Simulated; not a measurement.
Timings for C3H7BN2: LDA, CCSD(T) and more

C3H7BN2 (SMILES BC1=NCN1C) has 13 atoms, and is taken here as neutral and with spin multiplicity 1. A run at the CCSD(T)/def2-TZVPP level (284 basis functions) took 5.8 min, on 4 threads of an Arm Neoverse V1. Every run below took under ten minutes.

Neighbour distances: C–N 1.31 to 1.47 Å, B–C 1.54 Å, C–H 1.09 to 1.10 Å, B–H 1.19 Å. Single points, computed with an electronic-structure code. Hardware for each run: 4 threads of an Arm Neoverse V1.

Method     Basis                       Energy (hartree)  Correlation energy (hartree)  HOMO–LUMO gap (eV)  Dipole (D)  Wall time  Notes
LDA        def2-TZVPP (284 functions)  −250.61719        –                             1.99                –           1.8 s
BLYP-D4    def2-TZVPP (284 functions)  −252.81081        –                             2.10                –           3.2 s
B97M-V     def2-TZVPP (284 functions)  −252.88659        –                             2.54                –           12 s
r²SCAN-D4  def2-TZVPP (284 functions)  −252.74048        –                             2.50                2.96        6.5 s      also forces
HSE06-D4   def2-TZVPP (284 functions)  −252.57713        –                             3.43                –           4.1 s
LC-ωPBE    def2-TZVPP (284 functions)  −252.71647        –                             9.12                –           3.5 s
PBE0-D4    def2-TZVPP (284 functions)  −252.59202        –                             4.21                –           3.7 s
B2PLYP     def2-TZVPP (284 functions)  −252.67020        –                             –                   –           8.5 s      6 frozen orbitals
MP2        def2-QZVPP (552 functions)  −252.33893        −1.06139                      –                   –           40 s       6 frozen orbitals
RPA@PBE    def2-TZVPP (284 functions)  −252.82969        −1.62818                      –                   –           10 s       6 frozen orbitals
CCSD(T)    def2-TZVPP (284 functions)  −252.34817        −1.08220                      –                   –           5.8 min    6 frozen orbitals

On like hardware and at like settings, B2PLYP/def2-TZVPP took about 4.8 times as long as LDA/def2-TZVPP, RPA@PBE/def2-TZVPP about 5.7 times and CCSD(T)/def2-TZVPP about 200 times. No ratio to LDA/def2-TZVPP is drawn for r²SCAN-D4/def2-TZVPP or MP2/def2-QZVPP, since the runs differ in settings.

Neighbour distances at the start: C–N 1.34 to 1.48 Å, B–C 1.55 Å, C–H 1.11 to 1.12 Å, B–H 1.21 to 1.22 Å. Geometry optimisations, run with an electronic-structure code.

Method     Basis                      Energy (hartree)  Dipole (D)  Wall time  Hardware
r²SCAN-D4  def2-SVP (119 functions)   −252.45501        3.07        66 s       1 thread, Intel Xeon Platinum 8559C (Emerald Rapids)
PBE0-D4    def2-TZVP (228 functions)  −252.58996        2.89        49 s       4 threads, Arm Neoverse V1

No cost ratio is given, since the runs differ in hardware and settings.

The r²SCAN-D4/def2-SVP run was launched with:
    dft run input.yaml --threads 1 --pin off --max-ram 2560MiB --backend cpu --events-out ev --progress --plain --runs-dir out

Times are wall-clock times, each measured once on a host shared with other jobs, which makes it rough. The times of the program are those of a development build of December 2026. Unless noted, its times include a search for a lower state from other starts. The results hold for the settings shown, and need not be converged.
